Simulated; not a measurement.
# The cost of calculations on Co9S8

The system is a crystal of composition Co9S8. A relaxation of cell and atoms at the r²SCAN level (17 atoms, 6×6×6 k mesh) needed 98 s, on 4 threads of an Arm Neoverse V1.

Starting cell: 17 atoms, space group Fm-3m, edges of 6.922 Å, angles of 60°, 13.79 Å³ per atom. Relaxations of cell and atoms, run with an electronic-structure code. Settings: a 6×6×6 k mesh; no spin polarisation.

| Method | Basis | Relaxed volume (Å³/atom) | Gap (eV) | Wall time | Hardware |
| --- | --- | --- | --- | --- | --- |
| PBE | PAW, 420 eV | 13.80 | none | 86 s | 1 thread, Arm Neoverse V2 |
| r²SCAN | PAW, 500 eV | 13.47 | none | 98 s | 4 threads, Arm Neoverse V1 |

No ratio is drawn from the two times, since the runs differ in hardware and settings.

The r²SCAN run was launched with `dft run input.yaml --threads 4 --pin off --max-ram 8192MiB --backend cpu --events-out ev --progress --plain --runs-dir out`.

Times are wall-clock times, each measured once on a shared host, where other jobs can slow it. The program was a development build of December 2026, and later builds may differ in speed. The results hold for the settings shown, and need not be converged.
